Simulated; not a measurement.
What HF and r²SCAN cost for ZnGaGeH3

ZnGaGeH3 (SMILES [ZnH][GeH-][GaH+]) has 6 atoms, and is taken here as neutral and with spin multiplicity 1. A run at the r²SCAN-D4/def2-SVP level (110 basis functions) needed 2.3 s, on 2 threads of an Arm Neoverse V2. Every run below took under ten seconds.

Neighbour distances include: Ga–Ge 2.44 Å, Zn–Ge 2.47 Å, Ge–H 1.63 Å, Ga–H 1.76 Å. Single points, run with an electronic-structure code. Each one ran with 2 threads of an Arm Neoverse V2.

Method     Basis                     Energy (hartree)  HOMO–LUMO gap (eV)  Wall time  Notes
r²SCAN-D4  def2-SVP (110 functions)  −5782.22948       2.77                2.3 s      no search from other starts
HF         STO-3G (57 functions)     −5711.49929       –                   7.2 s

No cost ratio is given, since the runs differ in settings.

The r²SCAN-D4/def2-SVP run was launched with:
    dft run input.yaml --threads 2 --pin off --max-ram 4350MiB --events-out events.jsonl --progress --plain --runs-dir runs

Times are wall-clock times, each measured once on a shared host, where other jobs can slow it. The times of the program are those of a development build of December 2026. Unless noted, its times include a search for a lower state from other starts. The results hold for the settings shown, and need not be converged.
